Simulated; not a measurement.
# The cost of calculations on SiPNH

SiPNH has 4 atoms, and is taken here as neutral and with spin multiplicity 4, which need not be its ground state. A run at the CCSDT(Q)/cc-pVDZ level (55 basis functions) finished in 4.0 min, on 1 thread of an Arm Neoverse V2. Every run below took under five minutes.

Neighbour distances: Si–P 2.19 Å, Si–N 1.70 Å, P–H 1.36 Å. The geometry need not be a minimum. Single points, computed with an electronic-structure code. Settings: cc-pVDZ (55 functions). Each run used 1 thread of an Arm Neoverse V2.

| Method | Energy (hartree) | Correlation energy (hartree) | Wall time | Notes |
| --- | --- | --- | --- | --- |
| LDA | −683.14935 | – | 1.2 s | unrestricted |
| PBE | −685.66494 | – | 2.6 s | unrestricted |
| r²SCAN | −685.95387 | – | 5.5 s | unrestricted |
| HF | −684.58648 | – | 2.9 s | unrestricted |
| B3LYP | −686.06386 | – | 3.0 s | unrestricted |
| PBE0 | −685.71459 | – | 3.8 s | unrestricted |
| ωB97M-V | −685.96311 | – | 21 s | unrestricted |
| B2PLYP | −685.71455 | – | 5.5 s | 11 frozen orbitals; unrestricted |
| MP2 | −684.85183 | −0.26535 | 5.5 s | 11 frozen orbitals; unrestricted; also forces |
| RPA@PBE | −685.08885 | −0.56301 | 4.0 s | 11 frozen orbitals; unrestricted |
| CCSD(T) | −684.93034 | −0.38472 | 22 s | 11 frozen orbitals; restricted open-shell |
| CCSDT(Q) | −684.93494 | −0.38931 | 4.0 min | 11 frozen orbitals; restricted open-shell |

No ratio to PBE is drawn for the higher levels, because of different settings or searches for a lower state. Some correlated runs don't start from the lowest Hartree–Fock determinant. ⟨S²⟩ of the unrestricted determinant reaches 4.16, against 3.75 for a pure spin state. CCSDT(Q) lies 4.60 millihartree below CCSD(T). The T1 diagnostic reaches 0.072, so coupled cluster is less dependable here than usual.

The CCSDT(Q) run was launched with `dft run in.yaml --threads 1 --pin off --events-out ev --progress --plain --max-ram 2393MiB`.

Times are wall-clock times, each measured once on a host shared with other jobs, which makes it rough. The program was a development build of December 2026, and later builds may differ in speed. Unless noted, its times include a search for a lower state from other starts. Results belong to these settings; their convergence is not shown here.
